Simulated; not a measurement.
# How long does RPA@PBE take for Na21?

Na21 has 21 atoms, and is taken here as neutral and with spin multiplicity 2. A run at the RPA@PBE/def2-SVP level (315 basis functions) finished in 7.0 s, on one NVIDIA H100 GPU and 2 threads of an AMD EPYC 7R13 (Zen 3), building on an earlier run. Every run below took under a minute.

Neighbour distances: Na–Na 3.36 to 4.11 Å. Single points, computed with an electronic-structure code. Settings: unrestricted; no search from other starts. Each one ran with one NVIDIA H100 GPU and 2 threads of an AMD EPYC 7R13 (Zen 3).

| Method | Basis | Energy (hartree) | Correlation energy (hartree) | Wall time | Notes |
| --- | --- | --- | --- | --- | --- |
| PBE | def2-SVP (315 functions) | −3404.72585 | – | 6.0 s | started from an earlier run |
| r²SCAN | def2-TZVP (672 functions) | −3407.69851 | – | 36 s | density fitting; started from an earlier run |
| HF | STO-3G (189 functions) | −3353.29651 | – | 1.7 s |  |
| PBE0 | def2-SVP (315 functions) | −3405.00933 | – | 9.0 s | started from an earlier run |
| B2PLYP | def2-TZVP (672 functions) | −3406.85662 | – | 21 s | 21 frozen orbitals; density fitting; started from an earlier run |
| MP2 | def2-SVP (315 functions) | −3398.07903 | −0.29512 | 5.5 s | 21 frozen orbitals; started from an earlier run |
| RPA@PBE | def2-SVP (315 functions) | −3398.48888 | −0.81150 | 7.0 s | 21 frozen orbitals; started from an earlier run |

No ratio to PBE/def2-SVP is drawn for the higher levels, because of different settings or a start from an earlier run. ⟨S²⟩ of the unrestricted determinant reaches 9.58, against 0.75 for a pure spin state.

The RPA@PBE/def2-SVP run was launched with `dft run in.yaml --threads 2 --pin off --events-out ev --progress --plain --max-ram 31744MiB --backend cuda --devices 0, --max-vram 18GiB`.

Each time is the wall time of a single run on a shared host, where other jobs can slow it. Other jobs may have used the GPU too. The times of the program are those of a development build of December 2026. The results hold for the settings shown, and need not be converged.
